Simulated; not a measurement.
# The cost of calculations on Co2O2

Co2O2 has 4 atoms, and is taken here as neutral and with spin multiplicity 3, which need not be its ground state. A run at the RPA@PBE/def2-TZVP level (152 basis functions) took 11 s, on 4 threads of an Arm Neoverse V1, building on an earlier run.

Neighbour distances: Co–Co 2.37 Å, Co–O 1.77 to 1.78 Å. Single points, run with an electronic-structure code. Settings: def2-TZVP (152 functions); unrestricted; no search from other starts; started from an earlier run. Each run used 4 threads of an Arm Neoverse V1.

| Method | Energy (hartree) | Correlation energy (hartree) | Wall time | Notes |
| --- | --- | --- | --- | --- |
| PBE-D4 | −2915.47485 | – | 8.5 s |  |
| r²SCAN-D4 | −2915.96907 | – | 39 s |  |
| HF | −2912.48606 | – | 14 s |  |
| HSE06-D4 | −2915.39569 | – | 35 s |  |
| PBE0-D4 | −2915.41224 | – | 27 s |  |
| ωB97M-V | −2915.83521 | – | 1.7 min |  |
| PBE-QIDH | −2915.00559 | – | 82 s | 12 frozen orbitals |
| RPA@PBE | −2914.54266 | −2.55751 | 11 s | 12 frozen orbitals |

No ratio to PBE-D4 is drawn for the higher levels, because of a start from an earlier run. ⟨S²⟩ of the unrestricted determinant reaches 3.85, against 2.00 for a pure spin state.

The RPA@PBE run was launched with `dft run in.yaml --threads 4 --pin off --events-out ev --progress --plain --max-ram 3916MiB`.

Each time is the wall time of a single run on a shared host, where other jobs can slow it. The program was a development build of December 2026, and later builds may differ in speed. The results hold for the settings shown, and need not be converged.
